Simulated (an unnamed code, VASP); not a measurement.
# What HSE06 cost for Mg3ZnS4

The system is a periodic cell of composition Mg3ZnS4. A run at the HSE06 level (64 atoms, 1×1×1 shifted k mesh) took 50 s in the unnamed code, on one NVIDIA H100 GPU and 4 threads of an AMD EPYC 7R13 (Zen 3).

Cell: 64 atoms, space group P1, edges of 11.155 Å, angles of 90°, 21.69 Å³ per atom. Single point with forces, populations and analysis of states, computed with the unnamed code. Settings: plane waves to 420 eV with PAW; a 1×1×1 shifted k mesh; no spin polarisation; symmetry off. HSE06 took 50 s on one NVIDIA H100 GPU and 4 threads of an AMD EPYC 7R13 (Zen 3). Result: gap 4.93 eV, largest force 0.232 eV/Å.

The cell is the same as above. Single point with forces and stress, computed with VASP 6.6.1. Settings: plane waves to 520 eV with PAW (Mg, S, Zn); a 1×1×1 shifted k mesh; no spin polarisation; symmetry off. PBEsol result: gap 3.64 eV, pressure 0.0 GPa, largest force 0.026 eV/Å.

The HSE06 run was launched with `dft run in.yaml --threads 4 --pin off --max-ram 42750MiB --runs-dir r --events-out ev --progress --plain --backend cuda --devices 0, --max-vram 37GiB`.

Each time is the wall time of a single run on a shared host, where other jobs can slow it. Other jobs may have used the GPU too. The unnamed code was a development build of December 2026, and later builds may differ in speed. Gaps are read on the k mesh, which can miss the band edges. The results hold for the settings shown, and need not be converged.
